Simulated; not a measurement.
# InGe2SbTe5 at 2 levels of theory: results, times and hardware

The system is a crystal of composition InGe2SbTe5. A run at the r²SCAN level (9 atoms, 9×9×2 k mesh) took 2.5 min, on 2 threads of an Arm Neoverse N1. Every run below took under five minutes.

Cell: 9 atoms, space group P3m1, edges of 4.265, 4.265 and 17.831 Å, angles of 90°, 90° and 120°, 31.20 Å³ per atom. Single points with forces, stress, Bader charges and fields on a grid, computed with an electronic-structure code. Settings: plane waves to 500 eV with PAW; a 9×9×2 k mesh; no spin polarisation. Each one ran with 2 threads of an Arm Neoverse N1.

| Method | Gap (eV) | Pressure (GPa) | Largest force (eV/Å) | Wall time |
| --- | --- | --- | --- | --- |
| PBE | none | −0.1 | 0.115 | 2.2 min |
| r²SCAN | none | −1.0 | 0.288 | 2.5 min |

No cost ratio is given, since the runs differ in settings.

The r²SCAN run was launched with `dft run input.yaml --threads 2 --pin off --max-ram 4096MiB --backend cpu --events-out ev --progress --plain --runs-dir out`.

Each time is the wall time of a single run on a shared host, where other jobs can slow it. The program was a development build of December 2026, and later builds may differ in speed. Results belong to these settings; their convergence is not shown here.
